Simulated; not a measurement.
# Timings for Hf31NbO64: PBE, HSE06 and more

The system is a supercell of composition Hf31NbO64 with a charge of −1 per cell. A run at the HSE06 level (96 atoms, 1×1×1 k mesh) finished in 94 s, on one NVIDIA H100 GPU and 4 threads of an AMD EPYC 7R13 (Zen 3), building on an earlier run. Every run below took under five minutes.

Cell: 96 atoms, edges of 10.323, 10.425 and 10.705 Å, angles of 90°, 99.7° and 90°, 11.83 Å³ per atom. Single points with forces, run with an electronic-structure code. Settings: a 1×1×1 k mesh; spin-polarised; total moment held. Each one ran with one NVIDIA H100 GPU and 4 threads of an AMD EPYC 7R13 (Zen 3).
- PBE (plane waves to 420 eV with PAW (an earlier set); started from an earlier run): 9.8 s; gap 0.62 eV, largest force 0.013 eV/Å, net moment 2.00 μB
- r²SCAN (plane waves to 500 eV with PAW (an earlier set)): 13 s; gap 0.99 eV, largest force 0.405 eV/Å, net moment 2.00 μB
- HSE06 (plane waves to 420 eV with PAW (an earlier set); started from an earlier run; also populations, field gradients and analysis of states): 94 s; gap 1.87 eV, largest force 0.526 eV/Å, net moment 2.00 μB

No ratio to PBE is drawn for r²SCAN or HSE06, since the runs differ in settings. The gap is 1.25 eV wider with HSE06 than with PBE.

Each time is the wall time of a single run on a host shared with other jobs, which makes it rough. Other jobs may have used the GPU too. The program was a development build of December 2026, and later builds may differ in speed. With spin, its times can include a search for a lower state. Gaps lie between the cell's highest filled and lowest empty level on the k mesh. The results hold for the settings shown, and need not be converged.
